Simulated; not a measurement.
# W32HS63 at 3 levels of theory: results, times and hardware

The system is a supercell of composition W32HS63. A run at the HSE06 level (96 atoms, 1×1×1 shifted k mesh) took 87 s, on one NVIDIA H100 GPU and 4 threads of an AMD EPYC 7R13 (Zen 3), building on an earlier run.

Cell: 96 atoms, edges of 12.508, 12.508 and 12.165 Å, angles of 90°, 90° and 120°, 17.17 Å³ per atom. Single points with forces, run with an electronic-structure code. Settings: spin-polarised; total moment held. Each one ran with one NVIDIA H100 GPU and 4 threads of an AMD EPYC 7R13 (Zen 3).

| Method | Basis | k mesh | Gap (eV) | Largest force (eV/Å) | Net moment (μB) | Wall time | Notes |
| --- | --- | --- | --- | --- | --- | --- | --- |
| PBE | PAW (an earlier set), 420 eV | 2×2×2 shifted | 0.29 | 0.044 | 1.00 | 36 s | started from an earlier run; also populations, field gradients and analysis of states |
| r²SCAN | PAW (an earlier set), 500 eV | 1×1×1 shifted | 0.48 | 0.294 | 1.00 | 6.1 s |  |
| HSE06 | PAW (an earlier set), 420 eV | 1×1×1 shifted | – | 0.522 | – | 87 s | started from an earlier run; also populations, field gradients and analysis of states |

No ratio to PBE is drawn for r²SCAN or HSE06, since the runs differ in settings. At one k point in this cell, the results of HSE06 may be off.

Times are wall-clock times, each measured once on a shared host, where other jobs can slow it. Other jobs may have used the GPU too. The program was a development build of December 2026, and later builds may differ in speed. With spin, its times can include a search for a lower state. Gaps lie between the cell's highest filled and lowest empty level on the k mesh. Results belong to these settings; their convergence is not shown here.
